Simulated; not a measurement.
# CH5BFSi: results and run times by method

CH5BFSi (SMILES FBC[SiH2]) has 9 atoms, and is taken here as neutral and with spin multiplicity 2. A run at the CCSD(T)/def2-SVP level (85 basis functions) took 10 s, on 2 threads of an Arm Neoverse V1. Every run below took under a minute.

Neighbour distances include: Si–C 1.90 Å, B–F 1.33 Å, B–C 1.55 Å, Si–H 1.50 Å. Single points, computed with an electronic-structure code. Settings: unrestricted. Each one ran with 2 threads of an Arm Neoverse V1.

| Method | Basis | Energy (hartree) | Correlation energy (hartree) | Dipole (D) | Wall time | Notes |
| --- | --- | --- | --- | --- | --- | --- |
| PBE0 | def2-TZVPD (202 functions) | −455.07622 | – | 1.40 | 6.9 s | also forces |
| MP2 | def2-TZVPP (205 functions) | −454.56246 | −0.62530 | – | 4.5 s | 8 frozen orbitals |
| CCSD(T) | def2-SVP (85 functions) | −454.18720 | −0.54888 | – | 10 s | 8 frozen orbitals |

No ratio to PBE0/def2-TZVPD is drawn for MP2/def2-TZVPP or CCSD(T)/def2-SVP, since the runs differ in settings.

Another geometry was used too. Neighbour distances include: Si–C 1.91 Å, B–F 1.33 Å, B–C 1.55 Å, Si–H 1.46 Å. Single point, computed with an electronic-structure code. Settings: def2-SVP (85 functions); unrestricted; no search from other starts. r²SCAN-D4 took 2.4 s on 2 threads of an Arm Neoverse V1. Result: energy −454.97616 hartree.

The CCSD(T)/def2-SVP run was launched with `dft run input.yaml --threads 2 --pin off --max-ram 4350MiB --events-out events.jsonl --progress --plain --runs-dir runs`.

Times are wall-clock times, each measured once on a shared host, where other jobs can slow it. The program was a development build of December 2026, and later builds may differ in speed. Unless noted, its times include a search for a lower state from other starts. The results hold for the settings shown, and need not be converged.
